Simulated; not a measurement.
# InAl2N3 at 2 levels of theory: results, times and hardware

The system is a crystal of composition InAl2N3. A run at the r²SCAN level (12 atoms, 12×12×2 k mesh) took 81 s, on 1 thread of an Intel Xeon at 2.3 GHz.

Cell: 12 atoms, space group P6_3mc, edges of 3.265, 3.265 and 16.052 Å, angles of 90°, 90° and 120°, 12.35 Å³ per atom. Single points with forces and stress, computed with an electronic-structure code. Settings: no spin polarisation. Each one ran with 1 thread of an Intel Xeon at 2.3 GHz.
- PBE (plane waves to 420 eV with PAW; 6×6×1 mesh): 9.2 s; gap 1.23 eV, pressure 0.0 GPa, largest force 0.006 eV/Å
- r²SCAN (plane waves to 500 eV with PAW; 12×12×2 mesh): 81 s; gap 1.61 eV, pressure −4.3 GPa, largest force 0.144 eV/Å

No ratio is drawn from the two times, since the runs differ in settings. A busy host probably lengthened the runs of PBE and r²SCAN.

The r²SCAN run was launched with `dft run input.yaml --threads 1 --pin off --max-ram 2304MiB --backend cpu --events-out ev --progress --plain --runs-dir out`.

Times are wall-clock times, each measured once on a host shared with other jobs, which makes it rough. The times of the program are those of a development build of December 2026. Gaps are read on the k mesh, which can miss the band edges. Results belong to these settings; their convergence is not shown here.
